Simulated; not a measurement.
# Timings for C2H2GeSi: HF and r²SCAN

C2H2GeSi (SMILES C1=[CH][Ge]#[Si]1) has 6 atoms, and is taken here as neutral and with spin multiplicity 3, which need not be its ground state. A run at the r²SCAN-D4/def2-SVP level (88 basis functions) finished in 5.4 s, on 2 threads of an Intel Xeon at 2.5 GHz (Skylake/Cascade Lake).

Neighbour distances include: Ge–Si 2.42 Å, Ge–C 2.03 Å, Si–C 1.92 Å, C–C 1.33 Å. Single points, run with an electronic-structure code. Settings: unrestricted. Each run used 2 threads of an Intel Xeon at 2.5 GHz (Skylake/Cascade Lake).

| Method | Basis | Energy (hartree) | Wall time | Notes |
| --- | --- | --- | --- | --- |
| r²SCAN-D4 | def2-SVP (88 functions) | −2443.28927 | 5.4 s | no search from other starts |
| HF | STO-3G (39 functions) | −2413.16649 | 4.8 s |  |

No ratio is drawn from the two times, since the runs differ in settings. ⟨S²⟩ of the unrestricted determinant reaches 2.30, against 2.00 for a pure spin state.

The r²SCAN-D4/def2-SVP run was launched with `dft run input.yaml --threads 2 --pin off --max-ram 4350MiB --events-out events.jsonl --progress --plain --runs-dir runs`.

Times are wall-clock times, each measured once on a shared host, where other jobs can slow it. The times of the program are those of a development build of December 2026. Unless noted, its times include a search for a lower state from other starts. Results belong to these settings; their convergence is not shown here.
